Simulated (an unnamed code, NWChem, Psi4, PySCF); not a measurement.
# How long does MP2 take for C2H4O2?

C2H4O2 has 8 atoms, and is taken here with a charge of +1 and with spin multiplicity 2. A run at the MP2/def2-QZVPP level (344 basis functions) needed 16 s in the unnamed code, on 4 threads of an Intel Xeon at 2.7 GHz.

Neighbour distances: C–O 1.16 to 1.32 Å, C–C 1.72 Å, O–H 0.97 Å, C–H 1.09 to 1.11 Å. Single points, run with the unnamed code. Settings: unrestricted. Each one ran with 4 threads of an Intel Xeon at 2.7 GHz.

| Method | Basis | Energy (hartree) | Correlation energy (hartree) | Wall time | Notes |
| --- | --- | --- | --- | --- | --- |
| LDA | def2-TZVPP | −226.98293 | – | 1.4 s |  |
| PBE-D4 | def2-TZVPP | −228.53861 | – | 1.6 s |  |
| r²SCAN-D4 | def2-TZVPP | −228.66922 | – | 3.7 s |  |
| B3LYP-D4 | def2-TZVPP | −228.79259 | – | 3.1 s |  |
| PBE0-D4 | def2-SVP (76 functions) | −228.26303 | – | 1.2 s |  |
| ωB97M-V | def2-TZVPP | −228.69858 | – | 5.6 s |  |
| B2PLYP | def2-TZVPP | −228.61507 | – | 4.6 s | 4 frozen orbitals |
| MP2 | def2-QZVPP (344 functions) | −228.34548 | −0.80527 | 16 s | 4 frozen orbitals |
| CCSD(T) | def2-TZVPP | −228.34878 | −0.81915 | 1.7 min | 4 frozen orbitals |

No ratio to PBE-D4/def2-TZVPP is drawn for the higher levels, because of different settings or searches for a lower state.

Another geometry was used too. Neighbour distances: C–O 1.20 to 1.39 Å, C–C 1.50 Å, O–H 0.97 Å, C–H 1.10 to 1.11 Å. Single points, computed with Psi4 1.11. Settings: def2-SVPD (118 functions); unrestricted.

| Method | Energy (hartree) | Correlation energy (hartree) | Hardware | Notes |
| --- | --- | --- | --- | --- |
| BLYP | −228.45977 | – | 1 thread, Intel Xeon Platinum 8375C (Ice Lake) | also forces |
| HF | −227.25477 | – | 1 thread, AMD EPYC 9R45 (Zen 5) |  |
| BHLYP | −228.36673 | – | 1 thread, Intel Xeon Platinum 8488C (Sapphire Rapids) |  |
| B2PLYP | −228.28140 | – | 1 thread, Intel Xeon Platinum 8488C (Sapphire Rapids) | 4 frozen orbitals; density fitting for correlation |
| MP2 | −227.85959 | −0.60482 | 1 thread, AMD EPYC 9R45 (Zen 5) | 4 frozen orbitals |
| MP3 | −227.88717 | −0.63240 | 1 thread, Intel Xeon at 2.7 GHz | 4 frozen orbitals |

No ratio to BLYP is drawn for the higher levels, since the runs differ in hardware and settings.

The geometry is the same as just above. Single points, run with PySCF 2.14.0. Settings: def2-SVPD (118 functions); unrestricted.

| Method | Energy (hartree) | Hardware | Notes |
| --- | --- | --- | --- |
| TPSS | −228.54555 | 1 thread, Intel Xeon 6975P-C (Granite Rapids) |  |
| PBE0 | −228.24398 | 1 thread, Intel Xeon 6975P-C (Granite Rapids) |  |
| B2PLYP | −228.28141 | 1 thread, Arm Neoverse V1 | 4 frozen orbitals |

The geometry is the same as just above. Single points, computed with NWChem 7.3.0. Settings: def2-SVPD (118 functions); unrestricted.

| Method | Energy (hartree) | Correlation energy (hartree) | Hardware | Notes |
| --- | --- | --- | --- | --- |
| revPBE | −228.45312 | – | 1 thread, Intel Xeon Platinum 8375C (Ice Lake) |  |
| HF | −227.25477 | – | 1 thread, AMD EPYC 9R45 (Zen 5) |  |
| ωB97X | −228.43222 | – | 1 thread, Intel Xeon Platinum 8488C (Sapphire Rapids) |  |
| B2PLYP | −228.28141 | – | 1 thread, Intel Xeon Platinum 8488C (Sapphire Rapids) | 4 frozen orbitals |
| MP2 | −227.85959 | −0.60482 | 1 thread, AMD EPYC 9R45 (Zen 5) | 4 frozen orbitals |

The MP2/def2-QZVPP run was launched with `dft run input.yaml --threads 4 --pin off --max-ram 10240MiB --backend cpu --events-out ev --progress --plain --runs-dir out`.

Each time is the wall time of a single run on a shared host, where other jobs can slow it. The times of the unnamed code are those of a development build of December 2026. Unless noted, its times include a search for a lower state from other starts. The results hold for the settings shown, and need not be converged.
